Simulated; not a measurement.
# What r²SCAN and CCSD(T) cost for C6H3BN2

C6H3BN2 (SMILES N#CC1=C(C#N)C=CB1) has 12 atoms, and is taken here as neutral and with spin multiplicity 1. A run at the CCSD(T)/def2-SVP level (141 basis functions) finished in 33 s, on 2 threads of an Intel Xeon Platinum 8375C (Ice Lake). Every run below took under a minute.

Neighbour distances include: C–N 1.16 Å, C–C 1.35 to 1.51 Å, B–C 1.57 to 1.60 Å, C–H 1.09 Å. Single points, computed with an electronic-structure code. Each run used 2 threads of an Intel Xeon Platinum 8375C (Ice Lake).

| Method | Basis | Energy (hartree) | Correlation energy (hartree) | Wall time | Notes |
| --- | --- | --- | --- | --- | --- |
| MP2 | def2-TZVPP (321 functions) | −363.96209 | −1.36813 | 14 s | 9 frozen orbitals |
| CCSD(T) | def2-SVP (141 functions) | −363.41018 | −1.22435 | 33 s | 9 frozen orbitals |

No cost ratio is given, since the runs differ in settings.

Another geometry was used too. Neighbour distances include: C–N 1.15 Å, C–C 1.34 to 1.49 Å, B–C 1.57 to 1.59 Å, C–H 1.08 Å. Single point, run with an electronic-structure code. Settings: def2-SVP (141 functions); no search from other starts. r²SCAN-D4 took 2.5 s on 2 threads of an Intel Xeon Platinum 8375C (Ice Lake). Result: energy −364.21058 hartree, HOMO–LUMO gap 1.62 eV.

The CCSD(T)/def2-SVP run was launched with `dft run input.yaml --threads 2 --pin off --max-ram 5220MiB --events-out events.jsonl --progress --plain --runs-dir runs`.

Times are wall-clock times, each measured once on a shared host, where other jobs can slow it. The program was a development build of December 2026, and later builds may differ in speed. Unless noted, its times include a search for a lower state from other starts. Results belong to these settings; their convergence is not shown here.
